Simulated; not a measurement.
# How long does PBE0 take for BSiOCl?

BSiOCl (SMILES O=B[Si]Cl) has 4 atoms, and is taken here as neutral and with spin multiplicity 3, which need not be its ground state. A run at the PBE0/def2-TZVPD level (166 basis functions) finished in 3.3 s, on 2 threads of an Intel Xeon 6975P-C (Granite Rapids).

Neighbour distances: Si–Cl 2.04 Å, B–Si 1.87 Å, B–O 1.20 Å. Single points, run with an electronic-structure code. Settings: unrestricted. Each one ran with 2 threads of an Intel Xeon 6975P-C (Granite Rapids).

| Method | Basis | Energy (hartree) | Wall time | Notes |
| --- | --- | --- | --- | --- |
| r²SCAN-D4 | def2-SVP (64 functions) | −849.35030 | 0.81 s | no search from other starts |
| HF | STO-3G (28 functions) | −838.42222 | 0.16 s |  |

No ratio is drawn from the two times, since the runs differ in settings.

Another geometry was used too. Neighbour distances: Si–Cl 2.09 Å, B–Si 2.06 Å, B–O 1.20 Å. Single point, run with an electronic-structure code. Settings: def2-TZVPD (166 functions); unrestricted. PBE0 took 3.3 s on 2 threads of an Intel Xeon 6975P-C (Granite Rapids). Result: energy −849.43364 hartree.

The PBE0/def2-TZVPD run was launched with `dft run input.yaml --threads 2 --pin off --max-ram 4350MiB --events-out events.jsonl --progress --plain --runs-dir runs`.

Times are wall-clock times, each measured once on a shared host, where other jobs can slow it. The times of the program are those of a development build of December 2026. Unless noted, its times include a search for a lower state from other starts. The results hold for the settings shown, and need not be converged.
